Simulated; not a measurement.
# How long does CCSD(T) take for CH5Cl2HfNO?

CH5Cl2HfNO (SMILES C[NH][Hf]([OH])([Cl])[Cl]) has 11 atoms, and is taken here as neutral and with spin multiplicity 1. A run at the CCSD(T)/def2-TZVPP level (303 basis functions) needed 11 s, on one NVIDIA H100 GPU and 2 threads of an AMD EPYC 7R13 (Zen 3). Every run below took under a minute.

Neighbour distances include: Hf–Cl 2.36 Å, Hf–O 1.90 Å, Hf–N 2.00 Å, C–N 1.45 Å. Single points, run with an electronic-structure code. Settings: core potential. Each one ran with one NVIDIA H100 GPU and 2 threads of an AMD EPYC 7R13 (Zen 3).

| Method | Basis | Energy (hartree) | Correlation energy (hartree) | HOMO–LUMO gap (eV) | Dipole (D) | Wall time | Notes |
| --- | --- | --- | --- | --- | --- | --- | --- |
| BLYP-D4 | def2-TZVPP (303 functions) | −1139.83286 | – | 4.37 | – | 9.5 s |  |
| revPBE-D4 | def2-TZVPP (303 functions) | −1139.73889 | – | 4.40 | – | 10 s |  |
| B97M-V | def2-TZVPP (303 functions) | −1139.63379 | – | 4.96 | – | 8.5 s |  |
| r²SCAN-D4 | def2-TZVPP (303 functions) | −1139.77005 | – | 4.85 | 3.38 | 6.5 s | also forces |
| HSE06-D4 | def2-TZVPP (303 functions) | −1139.36584 | – | 5.78 | – | 14 s |  |
| PBE0-D4 | def2-TZVPP (303 functions) | −1139.39150 | – | 6.56 | – | 6.5 s |  |
| r²SCANh-D4 | def2-TZVPP (303 functions) | −1139.73959 | – | 5.67 | – | 12 s |  |
| B2PLYP | def2-TZVPP (303 functions) | −1139.40508 | – | – | – | 13 s | 13 frozen orbitals |
| MP2 | def2-QZVPP (542 functions) | −1138.45419 | −1.46072 | – | – | 12 s | 13 frozen orbitals |
| RPA@PBE | def2-TZVPP (303 functions) | −1138.95652 | −2.08175 | – | – | 9.5 s | 13 frozen orbitals |
| CCSD(T) | def2-TZVPP (303 functions) | −1138.38521 | −1.42576 | – | – | 11 s | 13 frozen orbitals |

No ratio to BLYP-D4/def2-TZVPP is drawn for the higher levels, because of different settings or a GPU on a shared host. A busy host probably lengthened these runs.

The CCSD(T)/def2-TZVPP run was launched with `dft run in.yaml --threads 2 --pin off --events-out ev --progress --plain --max-ram 32768MiB --backend cuda --devices 0, --max-vram 18GiB`.

Each time is the wall time of a single run on a shared host, where other jobs can slow it. Other jobs may have used the GPU too. The times of the program are those of a development build of December 2026. Unless noted, its times include a search for a lower state from other starts. Results belong to these settings; their convergence is not shown here.
